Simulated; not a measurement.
C2H5FIn: results and run times by method

C2H5FIn (SMILES C[CH2][In][F]) has 9 atoms, and is taken here as neutral and with spin multiplicity 2. A run at the CCSD(T)/def2-TZVPP level (213 basis functions) finished in 4.9 min, on 4 threads of an Intel Xeon at 2.8 GHz. Every run below took under ten minutes.

Neighbour distances: In–F 1.99 Å, In–C 2.29 Å, C–C 1.51 Å, C–H 1.09 to 1.10 Å. Single points, computed with an electronic-structure code. Settings: unrestricted; core potential. Each one ran with 4 threads of an Intel Xeon at 2.8 GHz.

Method        Basis                       Energy (hartree)  Correlation energy (hartree)  Dipole (D)  Wall time  Notes
BLYP-D4       def2-TZVPP (213 functions)  −369.20925        –                             –           3.1 s
revPBE-D4     def2-TZVPP (213 functions)  −369.29991        –                             –           3.0 s
B97M-V        def2-TZVPP (213 functions)  −369.25054        –                             –           11 s
r²SCAN-D4     def2-TZVPP (213 functions)  −369.26871        –                             3.43        5.5 s      also forces
CAM-B3LYP-D4  def2-TZVPP (213 functions)  −369.19877        –                             –           5.5 s
HSE06-D4      def2-TZVPP (213 functions)  −369.08362        –                             –           4.9 s
PBE0-D4       def2-TZVPP (213 functions)  −369.09429        –                             –           4.4 s
PBE-QIDH      def2-TZVPP (213 functions)  −368.85752        –                             –           6.5 s      7 frozen orbitals
MP2           def2-QZVPP (403 functions)  −368.50163        −1.10815                      –           21 s       7 frozen orbitals
RPA@PBE       def2-TZVPP (213 functions)  −368.68395        −1.36138                      –           7.5 s      7 frozen orbitals
CCSD(T)       def2-TZVPP (213 functions)  −368.30663        −0.92330                      –           4.9 min    7 frozen orbitals

No ratio to BLYP-D4/def2-TZVPP is drawn for the higher levels, because of different settings or searches for a lower state.

The CCSD(T)/def2-TZVPP run was launched with:
    dft run in.yaml --threads 4 --pin off --events-out ev --progress --plain --max-ram 10444MiB

Times are wall-clock times, each measured once on a shared host, where other jobs can slow it. The times of the program are those of a development build of December 2026. Unless noted, its times include a search for a lower state from other starts. The results hold for the settings shown, and need not be converged.
